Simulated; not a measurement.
# BP2H6F: results and run times by method

BP2H6F (SMILES [BH3-][PH2+]PF) has 10 atoms, and is taken here as neutral and with spin multiplicity 1. A run at the r²SCAN-D4/def2-SVP level (94 basis functions) finished in 5.4 s, on 1 thread of an AMD EPYC (Zen 3). Every run below took under ten seconds.

Neighbour distances include: P–P 2.18 Å, P–F 1.63 Å, B–P 1.95 Å, P–H 1.39 to 1.41 Å. Single points, run with an electronic-structure code. Each run used 1 thread of an AMD EPYC (Zen 3).

| Method | Basis | Energy (hartree) | Wall time | Notes |
| --- | --- | --- | --- | --- |
| r²SCAN-D4 | def2-SVP (94 functions) | −810.55967 | 5.4 s | no search from other starts |
| HF | STO-3G (34 functions) | −799.70886 | 0.53 s |  |

No cost ratio is given, since the runs differ in settings.

The r²SCAN-D4/def2-SVP run was launched with `dft run input.yaml --threads 1 --pin off --max-ram 2610MiB --events-out events.jsonl --progress --plain --runs-dir runs`.

Times are wall-clock times, each measured once on a shared host, where other jobs can slow it. The program was a development build of December 2026, and later builds may differ in speed. Unless noted, its times include a search for a lower state from other starts. Results belong to these settings; their convergence is not shown here.
